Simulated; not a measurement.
# C3H7ClGeSi at 2 levels of theory: results, times and hardware

C3H7ClGeSi (SMILES C#C[CH2][GeH]([SiH3])[Cl]) has 13 atoms, and is taken here as neutral and with spin multiplicity 1. A run at the r²SCAN-D4/def2-SVP level (145 basis functions) needed 2.3 s, on 4 threads of an Arm Neoverse V1. Every run below took under ten seconds.

Neighbour distances include: Ge–Cl 2.13 Å, Ge–Si 2.37 Å, Ge–C 2.02 Å, C–C 1.20 to 1.44 Å. Single points, run with an electronic-structure code. Each run used 4 threads of an Arm Neoverse V1.

| Method | Basis | Energy (hartree) | Wall time | Notes |
| --- | --- | --- | --- | --- |
| r²SCAN-D4 | def2-SVP (145 functions) | −2944.47975 | 2.3 s | no search from other starts |
| HF | STO-3G (58 functions) | −2908.23954 | 0.28 s |  |

No ratio is drawn from the two times, since the runs differ in settings.

The r²SCAN-D4/def2-SVP run was launched with `dft run input.yaml --threads 4 --pin off --max-ram 7830MiB --events-out events.jsonl --progress --plain --runs-dir runs`.

Each time is the wall time of a single run on a host shared with other jobs, which makes it rough. The times of the program are those of a development build of December 2026. Unless noted, its times include a search for a lower state from other starts. The results hold for the settings shown, and need not be converged.
